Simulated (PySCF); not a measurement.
# How long does PBE0 take for C6H15N?

C6H15N (SMILES CCC(C)(C)CN) has 22 atoms, and is taken here as neutral and with spin multiplicity 1. An NMR calculation at the PBE0/6-311G** level (216 basis functions) finished in 31 s in PySCF, on 1 thread of an Arm Neoverse V2.

Neighbour distances: C–N 1.46 Å, C–C 1.53 to 1.54 Å, N–H 1.01 Å, C–H 1.09 to 1.10 Å. NMR calculations, computed with PySCF 2.14.0 (with in-house routines). Settings: density fitting. Each one ran with 1 thread of an Arm Neoverse V2.
- HCTH407 (6-31G*, 128 functions; also field gradients): 23 s; mean C shielding 161.0 ppm, mean H shielding 31.18 ppm, HOMO–LUMO gap 6.26 eV
- PBE0 (6-311G**, 216 functions): 31 s; mean C shielding 158.7 ppm, mean H shielding 30.91 ppm, HOMO–LUMO gap 7.85 eV

No cost ratio is given, since the runs differ in settings.

Each time is the wall time of a single run on a host shared with other jobs, which makes it rough. The results hold for the settings shown, and need not be converged.
